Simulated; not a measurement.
# C5H7N2O2: results and run times by method

C5H7N2O2 (SMILES Cc1[nH]c[nH+]c1OC=O) has 16 atoms, and is taken here with a charge of +1 and with spin multiplicity 1. A run at the r²SCAN-D4/def2-SVP level (161 basis functions) needed 1.9 s, on 4 threads of an Arm Neoverse V2.

Neighbour distances include: C–O 1.18 to 1.37 Å, C–N 1.33 to 1.37 Å, C–C 1.38 to 1.48 Å, N–H 1.01 Å. Single points, computed with an electronic-structure code. Hardware for each run: 4 threads of an Arm Neoverse V2.
- r²SCAN-D4 (def2-SVP, 161 functions; no search from other starts): 1.9 s; energy −453.89036 hartree
- HF (STO-3G, 52 functions): 0.20 s; energy −446.09859 hartree

No cost ratio is given, since the runs differ in settings.

The r²SCAN-D4/def2-SVP run was launched with `dft run input.yaml --threads 4 --pin off --max-ram 7830MiB --events-out events.jsonl --progress --plain --runs-dir runs`.

Times are wall-clock times, each measured once on a shared host, where other jobs can slow it. The times of the program are those of a development build of December 2026. Unless noted, its times include a search for a lower state from other starts. The results hold for the settings shown, and need not be converged.
